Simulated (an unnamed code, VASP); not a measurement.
# What r²SCAN cost for RbAlH4

The system is a crystal of composition RbAlH4. A relaxation of cell and atoms at the r²SCAN+rVV10 level (6 atoms, 6×6×6 k mesh) needed 4.1 min in the unnamed code, on 2 threads of an Arm Neoverse V1.

Starting cell: 6 atoms, space group I4/m, edges of 6.850 Å, angles of 130.9°, 130.9° and 72°, 29.95 Å³ per atom. Relaxation of cell and atoms, run with the unnamed code. Settings: plane waves to 500 eV with PAW; a 6×6×6 k mesh; no spin polarisation. r²SCAN+rVV10 took 4.1 min on 2 threads of an Arm Neoverse V1. Result: relaxed volume 22.24 Å³/atom, gap 0.94 eV.

The cell is the same as at the start above. Single point with forces and stress, run with VASP 6.6.1. Settings: plane waves to 500 eV with PAW (Al, H, Rb_sv); a 6×6×6 k mesh; no spin polarisation; PBEsol. Result: gap 0.77 eV, pressure 0.0 GPa.

The r²SCAN+rVV10 run was launched with `dft run input.yaml --threads 2 --pin off --max-ram 2211MiB --backend cpu --events-out ev --progress --plain --runs-dir out`.

Times are wall-clock times, each measured once on a shared host, where other jobs can slow it. The unnamed code was a development build of December 2026, and later builds may differ in speed. Gaps are read on the k mesh, which can miss the band edges. The results hold for the settings shown, and need not be converged.
